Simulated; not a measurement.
# FeSi15C15 at 3 levels of theory: results, times and hardware

The system is a supercell of composition FeSi15C15 with a charge of −2 per cell. A run at the HSE06 level (31 atoms, 1×1×1 shifted k mesh) finished in 78 s, on 8 threads of an Arm Neoverse V1, building on an earlier run.

Cell: 31 atoms, edges of 6.188, 6.188 and 10.129 Å, angles of 90°, 90° and 120°, 10.83 Å³ per atom. Single points with forces, run with an electronic-structure code. Settings: a 1×1×1 shifted k mesh; spin-polarised; total moment held. Hardware for each run: 8 threads of an Arm Neoverse V1.

| Method | Basis | Gap (eV) | Largest force (eV/Å) | Net moment (μB) | Wall time | Notes |
| --- | --- | --- | --- | --- | --- | --- |
| PBE | PAW (an earlier set), 550 eV | 0.62 | 0.012 | 2.00 | 8.1 s |  |
| r²SCAN | PAW (an earlier set), 500 eV | 1.36 | 0.369 | 2.00 | 17 s |  |
| HSE06 | PAW (an earlier set), 420 eV | – | 0.742 | – | 78 s | started from an earlier run; also populations, field gradients and analysis of states |

No ratio to PBE is drawn for r²SCAN or HSE06, since the runs differ in settings. At one k point in this cell, the results of HSE06 may be off.

The HSE06 run was launched with `dft run input.yaml --threads 8 --pin off --max-ram 19783MiB --backend cpu --events-out ev --progress --plain --runs-dir out`.

Times are wall-clock times, each measured once on a host shared with other jobs, which makes it rough. The times of the program are those of a development build of December 2026. With spin, its times can include a search for a lower state. Gaps lie between the cell's highest filled and lowest empty level on the k mesh. The 1×1×1 mesh is coarse, and a denser one would cost more. Some runs may not have reached the lowest state. Results belong to these settings; their convergence is not shown here.
